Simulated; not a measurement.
# What PBE and CCSD(T) cost for NH4Te

NH4Te has 6 atoms, and is taken here with a charge of +1 and with spin multiplicity 1. A run at the CCSD(T)/def2-TZVPP level (137 basis functions) needed 3.4 s, on 2 threads of an AMD EPYC 9R45 (Zen 5). Every run below took under ten seconds.

Neighbour distances: N–Te 1.86 Å, Te–H 1.65 to 1.69 Å, N–H 1.03 Å. Single points, computed with an electronic-structure code. Settings: def2-TZVPP (137 functions); core potential. Hardware for each run: 2 threads of an AMD EPYC 9R45 (Zen 5).

| Method | Energy (hartree) | Correlation energy (hartree) | HOMO–LUMO gap (eV) | Wall time | Notes |
| --- | --- | --- | --- | --- | --- |
| PBE-D4 | −324.68294 | – | – | 0.55 s |  |
| r²SCAN-D4 | −324.82385 | – | – | 0.85 s |  |
| B3LYP-D4 | −324.84477 | – | – | 0.65 s |  |
| PBE0-D4 | −324.69427 | – | 5.30 | 0.60 s |  |
| ωB97M-V | −324.67897 | – | – | 1.7 s |  |
| CCSD(T) | −324.06419 | −0.71588 | – | 3.4 s | 5 frozen orbitals |

On like hardware and at like settings, CCSD(T) took about 2.0 times as long as ωB97M-V.

The CCSD(T) run was launched with `dft run in.yaml --threads 2 --pin off --events-out ev --progress --plain --max-ram 4352MiB`.

Times are wall-clock times, each measured once on a host shared with other jobs, which makes it rough. The times of the program are those of a development build of December 2026. Unless noted, its times include a search for a lower state from other starts. Results belong to these settings; their convergence is not shown here.
